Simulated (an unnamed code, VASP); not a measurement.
# Yb2Ni3B6: results and run times by method

The system is a crystal of composition Yb2Ni3B6. A run at the r²SCAN level (11 atoms, 3×3×5 k mesh) needed 15 min in VASP, with 1 MPI rank on an AMD EPYC 7R13 (Zen 3).

Starting cell: 11 atoms, space group Cmmm, edges of 5.789, 5.789 and 3.433 Å, angles of 90°, 90° and 96.9°, 10.38 Å³ per atom. Relaxation of cell and atoms, computed with the unnamed code. Further output: fields on a grid. Settings: plane waves to 420 eV with PAW; a 6×6×10 k mesh; no spin polarisation; PBE. Result: relaxed volume 10.38 Å³/atom, no gap.

Another cell: 11 atoms, space group Cmmm, edges of 5.794, 5.794 and 3.461 Å, angles of 90°, 90° and 97°, 10.48 Å³ per atom. Single point with forces and stress, run with VASP 6.6.1. Settings: plane waves to 520 eV with PAW (B, Ni, Yb); a 3×3×5 k mesh; no spin polarisation. r²SCAN took 15 min with 1 MPI rank on an AMD EPYC 7R13 (Zen 3). Result: no gap, pressure −2.8 GPa, largest force 1.608 eV/Å.

The forces show that the atoms are well away from equilibrium. The time of r²SCAN includes a first step with PBE, which took 5.3 min.

Each step of the r²SCAN run was launched with `mpirun -np 1 vasp_std > vasp.out`.

Times are wall-clock times, each measured once on a shared host, where other jobs can slow it. The unnamed code was a development build of December 2026. The results hold for the settings shown, and need not be converged.
